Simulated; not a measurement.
# Timings for C2N2O4: PBE, B3LYP and more

C2N2O4 (SMILES N#N.O=C=O.O=C=O) has 8 atoms, and is taken here as neutral and with spin multiplicity 1. A geometry optimisation at the B3LYP-D4/def2-TZVPP level (248 basis functions) finished in 13 min, on 4 threads of an Intel Xeon at 2.5 GHz (Skylake/Cascade Lake).

Neighbour distances at the start: N–N 1.11 Å, C–O 1.17 to 1.18 Å. No bond of normal length joins N2, CO2 and CO2, which come within 3.03 Å. Geometry optimisations, run with an electronic-structure code.

| Method | Basis | Energy (hartree) | Dipole (D) | Wall time | Hardware |
| --- | --- | --- | --- | --- | --- |
| PBE-D4 | def2-SVP (112 functions) | −485.84403 | 0.10 | 10 s | 4 threads, Arm Neoverse V1 |
| r²SCAN-D4 | def2-TZVPP (248 functions) | −486.67659 | 0.17 | 5.4 min | 4 threads, Intel Xeon at 2.5 GHz (Skylake/Cascade Lake) |
| HF | 6-31G* (120 functions) | −484.21506 | 0.08 | 22 s | 4 threads, Arm Neoverse V1 |
| B3LYP-D4 | def2-TZVPP (248 functions) | −486.92162 | 0.15 | 13 min | 4 threads, Intel Xeon at 2.5 GHz (Skylake/Cascade Lake) |
| PBE0-D4 | def2-TZVPP (248 functions) | −486.38583 | 0.10 | 1.7 min | 4 threads, Arm Neoverse V2 |

No ratio to PBE-D4/def2-SVP is drawn for r²SCAN-D4/def2-TZVPP, B3LYP-D4/def2-TZVPP or PBE0-D4/def2-TZVPP, since the runs differ in hardware and settings.

The B3LYP-D4/def2-TZVPP run was launched with `dft run input.yaml --threads 4 --pin off --max-ram 10240MiB --backend cpu --events-out ev --progress --plain --runs-dir out`.

Each time is the wall time of a single run on a shared host, where other jobs can slow it. The program was a development build of December 2026, and later builds may differ in speed. Unless noted, its times include a search for a lower state from other starts. The results hold for the settings shown, and need not be converged.
